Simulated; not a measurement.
# How long does CCSD(T) take for Al2H4Se?

Al2H4Se has 7 atoms, and is taken here as neutral and with spin multiplicity 1. A run at the CCSD(T)/def2-TZVPP level (188 basis functions) finished in 51 s, on 2 threads of an Arm Neoverse V1. Every run below took under a minute.

Neighbour distances: Al–Se 2.59 to 2.60 Å, Al–Al 2.51 Å, Se–H 1.47 Å, Al–H 1.59 Å. Single points, computed with an electronic-structure code. Settings: def2-TZVPP (188 functions). Each one ran with 2 threads of an Arm Neoverse V1.

| Method | Energy (hartree) | Correlation energy (hartree) | HOMO–LUMO gap (eV) | Wall time | Notes |
| --- | --- | --- | --- | --- | --- |
| PBE-D4 | −2888.19996 | – | – | 2.3 s |  |
| r²SCAN-D4 | −2888.76870 | – | – | 4.9 s |  |
| B3LYP-D4 | −2888.92984 | – | – | 3.3 s |  |
| PBE0-D4 | −2888.32517 | – | 4.02 | 3.8 s |  |
| ωB97M-V | −2888.65260 | – | – | 12 s |  |
| CCSD(T) | −2886.52215 | −0.49525 | – | 51 s | 19 frozen orbitals |

With matching settings and hardware, r²SCAN-D4 took about 2.1 times as long as PBE-D4, ωB97M-V about 5.0 times and CCSD(T) about 22 times.

The CCSD(T) run was launched with `dft run in.yaml --threads 2 --pin off --events-out ev --progress --plain --max-ram 4352MiB`.

Times are wall-clock times, each measured once on a host shared with other jobs, which makes it rough. The program was a development build of December 2026, and later builds may differ in speed. Unless noted, its times include a search for a lower state from other starts. The results hold for the settings shown, and need not be converged.
